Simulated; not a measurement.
# CH5CaSi: results and run times by method

CH5CaSi has 8 atoms, and is taken here with a charge of −1 and with spin multiplicity 1. A run at the r²SCAN-D4/def2-SVPD level (111 basis functions) finished in 2.9 s, on 2 threads of an Intel Xeon at 2.5 GHz (Skylake/Cascade Lake). Every run below took under ten seconds.

Neighbour distances include: Ca–Si 2.75 Å, Ca–C 2.64 Å, Si–C 1.80 Å, Ca–H 1.93 to 1.95 Å. Single points, run with an electronic-structure code. Hardware for each run: 2 threads of an Intel Xeon at 2.5 GHz (Skylake/Cascade Lake).

| Method | Basis | Energy (hartree) | Wall time | Notes |
| --- | --- | --- | --- | --- |
| r²SCAN-D4 | def2-SVPD (111 functions) | −1007.84334 | 2.9 s | no search from other starts |
| HF | STO-3G (32 functions) | −995.58966 | 0.47 s |  |

No ratio is drawn from the two times, since the runs differ in settings.

The r²SCAN-D4/def2-SVPD run was launched with `dft run input.yaml --threads 2 --pin off --max-ram 4350MiB --events-out events.jsonl --progress --plain --runs-dir runs`.

Each time is the wall time of a single run on a shared host, where other jobs can slow it. The times of the program are those of a development build of December 2026. Unless noted, its times include a search for a lower state from other starts. Results belong to these settings; their convergence is not shown here.
